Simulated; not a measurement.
# The cost of calculations on NaPdO3

The system is a crystal of composition NaPdO3. A relaxation of cell and atoms at the r²SCAN level (5 atoms, 7×7×7 k mesh) finished in 15 s, on 2 threads of an Arm Neoverse V2. Every run below took under a minute.

Starting cell: 5 atoms, space group Pm-3m, edges of 3.991 Å, angles of 90°, 12.72 Å³ per atom. Relaxations of cell and atoms, computed with an electronic-structure code. Settings: no spin polarisation.

| Method | Basis | k mesh | Relaxed volume (Å³/atom) | Gap (eV) | Wall time | Hardware | Notes |
| --- | --- | --- | --- | --- | --- | --- | --- |
| PBE | PAW, 420 eV | 5×5×5 | 12.44 | none | 3.9 s | 2 threads, Intel Xeon Platinum 8488C (Sapphire Rapids) | also fields on a grid |
| r²SCAN | PAW, 500 eV | 7×7×7 | 11.82 | none | 15 s | 2 threads, Arm Neoverse V2 |  |

No ratio is drawn from the two times, since the runs differ in hardware and settings.

The r²SCAN run was launched with `dft run input.yaml --threads 2 --pin off --max-ram 5632MiB --backend cpu --events-out ev --progress --plain --runs-dir out`.

Times are wall-clock times, each measured once on a shared host, where other jobs can slow it. The times of the program are those of a development build of December 2026. The results hold for the settings shown, and need not be converged.
